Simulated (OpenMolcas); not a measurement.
Timings for ZnH2S2: HF and MP2

ZnH2S2 has 5 atoms, and is taken here as neutral and with spin multiplicity 1. A run at the MP2/ANO-L-MB level (38 basis functions) finished in 3.6 s in OpenMolcas, on 1 thread of an Arm Neoverse V2. Every run below took under ten seconds.

Neighbour distances: Zn–S 1.70 to 1.91 Å, Zn–H 1.63 to 1.84 Å, S–H 1.35 to 1.41 Å. Single points, computed with OpenMolcas 26.06. Each one ran with 1 thread of an Arm Neoverse V2.

Method  Basis                    Energy (hartree)  Correlation energy (hartree)  HOMO–LUMO gap (eV)  Dipole (D)  Wall time  Notes
HF      cc-pVDZ (89 functions)   −2573.93315       –                             11.79               1.48        7.5 s      RICD fitting; also forces
MP2     ANO-L-MB (38 functions)  −2573.82089       −0.06885                      –                   –           3.6 s      15 frozen orbitals

No cost ratio is given, since the runs differ in settings.

The MP2/ANO-L-MB run was launched with:
    pymolcas job.input > job.log

Times are wall-clock times, each measured once on a host shared with other jobs, which makes it rough. Results belong to these settings; their convergence is not shown here.
